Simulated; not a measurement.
# The cost of calculations on SnGeH6O

SnGeH6O has 9 atoms, and is taken here as neutral and with spin multiplicity 1. A run at the r²SCAN-D4/def2-SVP level (102 basis functions) needed 0.98 s, on 2 threads of an Intel Xeon 6975P-C (Granite Rapids). Every run below took under ten seconds.

Neighbour distances include: Sn–Ge 2.72 Å, Ge–O 2.32 Å, Sn–H 1.71 to 1.74 Å, Ge–H 1.64 Å. Single points, computed with an electronic-structure code. Hardware for each run: 2 threads of an Intel Xeon 6975P-C (Granite Rapids).

| Method | Basis | Energy (hartree) | HOMO–LUMO gap (eV) | Wall time | Notes |
| --- | --- | --- | --- | --- | --- |
| r²SCAN-D4 | def2-SVP (102 functions) | −2369.79380 | 3.32 | 0.98 s | no search from other starts; core potential |
| HF | STO-3G (56 functions) | −8092.29693 | – | 0.36 s |  |

No cost ratio is given, since the runs differ in settings.

The r²SCAN-D4/def2-SVP run was launched with `dft run input.yaml --threads 2 --pin off --max-ram 4350MiB --events-out events.jsonl --progress --plain --runs-dir runs`.

Times are wall-clock times, each measured once on a shared host, where other jobs can slow it. The program was a development build of December 2026, and later builds may differ in speed. Unless noted, its times include a search for a lower state from other starts. The results hold for the settings shown, and need not be converged.
